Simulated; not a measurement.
# The cost of calculations on CH2CuIMg

CH2CuIMg has 6 atoms, and is taken here as neutral and with spin multiplicity 1. A run at the CCSD(T)/def2-SVP level (99 basis functions) needed 90 s, on 1 thread of an Intel Xeon at 2.5 GHz (Skylake/Cascade Lake). Every run below took under five minutes.

Neighbour distances include: Cu–I 2.68 Å, Mg–I 2.78 Å, Mg–Cu 2.49 Å, Cu–C 1.91 Å. Single points, run with an electronic-structure code. Settings: core potential. Hardware for each run: 1 thread of an Intel Xeon at 2.5 GHz (Skylake/Cascade Lake).
- PBE0 (def2-TZVPD, 197 functions; also forces): 25 s; energy −2177.28594 hartree, HOMO–LUMO gap 3.03 eV, dipole 2.53 D
- MP2 (def2-TZVPP, 205 functions; 11 frozen orbitals): 53 s; energy −2176.02431 hartree, correlation energy −1.76359 hartree
- CCSD(T) (def2-SVP, 99 functions; 11 frozen orbitals): 90 s; energy −2174.62276 hartree, correlation energy −0.71843 hartree

No ratio to PBE0/def2-TZVPD is drawn for MP2/def2-TZVPP or CCSD(T)/def2-SVP, since the runs differ in settings.

Another geometry was used too. Neighbour distances include: Cu–I 2.51 Å, Mg–I 3.02 Å, Mg–Cu 2.67 Å, Cu–C 1.97 Å. Single point, run with an electronic-structure code. Settings: def2-SVP (99 functions); no search from other starts; core potential. r²SCAN-D4 took 7.8 s on 1 thread of an Intel Xeon at 2.5 GHz (Skylake/Cascade Lake). Result: energy −2177.35477 hartree.

The CCSD(T)/def2-SVP run was launched with `dft run input.yaml --threads 1 --pin off --max-ram 2610MiB --events-out events.jsonl --progress --plain --runs-dir runs`.

Times are wall-clock times, each measured once on a shared host, where other jobs can slow it. The times of the program are those of a development build of December 2026. Unless noted, its times include a search for a lower state from other starts. The results hold for the settings shown, and need not be converged.
